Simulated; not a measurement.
# What LDA and CCSD(T) cost for CH7GaSSi

CH7GaSSi (SMILES S[SiH2][CH2][GaH2]) has 11 atoms, and is taken here as neutral and with spin multiplicity 1. A run at the CCSD(T)/def2-TZVPP level (261 basis functions) needed 53 s, on 4 threads of an AMD EPYC 9R45 (Zen 5). Every run below took under a minute.

Neighbour distances include: Ga–C 1.97 Å, Si–S 2.14 Å, Si–C 1.86 Å, Ga–H 1.57 Å. Single points, run with an electronic-structure code. Hardware for each run: 4 threads of an AMD EPYC 9R45 (Zen 5).

| Method | Basis | Energy (hartree) | Correlation energy (hartree) | HOMO–LUMO gap (eV) | Dipole (D) | Wall time | Notes |
| --- | --- | --- | --- | --- | --- | --- | --- |
| LDA | def2-TZVPP (261 functions) | −2648.93005 | – | 3.37 | – | 0.65 s |  |
| BLYP-D4 | def2-TZVPP (261 functions) | −2654.95844 | – | 3.44 | – | 0.95 s |  |
| B97M-V | def2-TZVPP (261 functions) | −2654.37349 | – | 3.97 | – | 3.4 s |  |
| r²SCAN-D4 | def2-TZVPP (261 functions) | −2654.82299 | – | 4.08 | 1.62 | 2.0 s | also forces |
| BHLYP-D4 | def2-TZVPP (261 functions) | −2654.86922 | – | 7.32 | – | 1.6 s |  |
| HSE06-D4 | def2-TZVPP (261 functions) | −2654.33387 | – | 4.76 | – | 1.8 s |  |
| PBE0-D4 | def2-TZVPP (261 functions) | −2654.35208 | – | 5.53 | – | 1.6 s |  |
| PBE-QIDH | def2-TZVPP (261 functions) | −2653.83308 | – | – | – | 2.5 s | 20 frozen orbitals |
| MP2 | def2-QZVPP (496 functions) | −2652.77822 | −0.99897 | – | – | 10 s | 20 frozen orbitals |
| RPA@PBE | def2-TZVPP (261 functions) | −2652.87812 | −1.23115 | – | – | 2.1 s | 20 frozen orbitals |
| CCSD(T) | def2-TZVPP (261 functions) | −2652.51307 | −0.79667 | – | – | 53 s | 20 frozen orbitals |

With matching settings and hardware, PBE-QIDH/def2-TZVPP took about 0.73 times as long as B97M-V/def2-TZVPP, RPA@PBE/def2-TZVPP about 0.62 times and CCSD(T)/def2-TZVPP about 16 times. A ratio under one can come from fewer iterations or a quieter host. No ratio to B97M-V/def2-TZVPP is drawn for MP2/def2-QZVPP, since the runs differ in settings.

The CCSD(T)/def2-TZVPP run was launched with `dft run in.yaml --threads 4 --pin off --events-out ev --progress --plain --max-ram 10444MiB`.

Times are wall-clock times, each measured once on a shared host, where other jobs can slow it. The times of the program are those of a development build of December 2026. Unless noted, its times include a search for a lower state from other starts. Results belong to these settings; their convergence is not shown here.
